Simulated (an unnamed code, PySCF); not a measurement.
# How long does CCSD(T) take for C8H10?

C8H10 has 18 atoms, and is taken here as neutral and with spin multiplicity 1. A run at the CCSD(T)/def2-SVP level (162 basis functions) needed 35 s in the unnamed code, on 4 threads of an Intel Xeon Platinum 8259CL (Cascade Lake).

Neighbour distances: C–C 1.35 to 1.53 Å, C–H 1.10 to 1.11 Å. NMR calculations, computed with PySCF 2.14.0 (with in-house routines). Settings: pcSseg-1 (186 functions); density fitting; continuum solvent, chloroform. Each one ran with 1 thread of an Arm Neoverse V1.
- BP86: mean C shielding 73.0 ppm, mean H shielding 26.97 ppm, HOMO–LUMO gap 3.57 eV
- BHandHLYP: mean C shielding 74.8 ppm, mean H shielding 27.19 ppm, HOMO–LUMO gap 7.24 eV

Another geometry was used too. Neighbour distances: C–C 1.37 to 1.53 Å, C–H 1.10 to 1.12 Å. Single points, run with the unnamed code. Each one ran with 4 threads of an Intel Xeon Platinum 8259CL (Cascade Lake).
- MP2 (def2-TZVPP, 388 functions; 8 frozen orbitals): 15 s; energy −310.12746 hartree, correlation energy −1.30766 hartree
- CCSD(T) (def2-SVP, 162 functions; 8 frozen orbitals): 35 s; energy −309.68338 hartree, correlation energy −1.19567 hartree

No cost ratio is given, since the runs differ in settings.

Another geometry was used too. Neighbour distances: C–C 1.34 to 1.52 Å, C–H 1.08 to 1.10 Å. Single point, computed with the unnamed code. Settings: def2-SVP (162 functions); no search from other starts. r²SCAN-D4 took 1.8 s on 4 threads of an Intel Xeon Platinum 8259CL (Cascade Lake). Result: energy −310.40731 hartree.

The CCSD(T)/def2-SVP run was launched with `dft run input.yaml --threads 4 --pin off --max-ram 8700MiB --events-out events.jsonl --progress --plain --runs-dir runs`.

Each time is the wall time of a single run on a host shared with other jobs, which makes it rough. The times of the unnamed code are those of a development build of December 2026. Unless noted, its times include a search for a lower state from other starts. Results belong to these settings; their convergence is not shown here.
